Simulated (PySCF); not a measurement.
# The cost of calculations on C6H8ClFO

C6H8ClFO (SMILES FC1(Cl)CC2CCC1O2) has 17 atoms, and is taken here as neutral and with spin multiplicity 1. An NMR calculation at the PBE0/pcSseg-1 level (200 basis functions) needed 93 s in PySCF, on 1 thread of an Intel Xeon at 2.5 GHz.

Neighbour distances include: C–Cl 1.79 Å, C–F 1.36 Å, C–O 1.42 Å, C–C 1.53 to 1.55 Å. NMR calculations, computed with PySCF 2.14.0 (with in-house routines). Settings: pcSseg-1 (200 functions); density fitting. Each one ran with 1 thread of an Intel Xeon at 2.5 GHz.
- PBE0 (continuum solvent, water): 93 s; mean C shielding 118.5 ppm, mean H shielding 28.69 ppm, HOMO–LUMO gap 8.59 eV
- ωB97X-D (continuum solvent, chloroform): 1.8 min; mean C shielding 118.7 ppm, mean H shielding 28.87 ppm, HOMO–LUMO gap 12.32 eV

No cost ratio is given, since the runs differ in settings.

Times are wall-clock times, each measured once on a shared host, where other jobs can slow it. The results hold for the settings shown, and need not be converged.
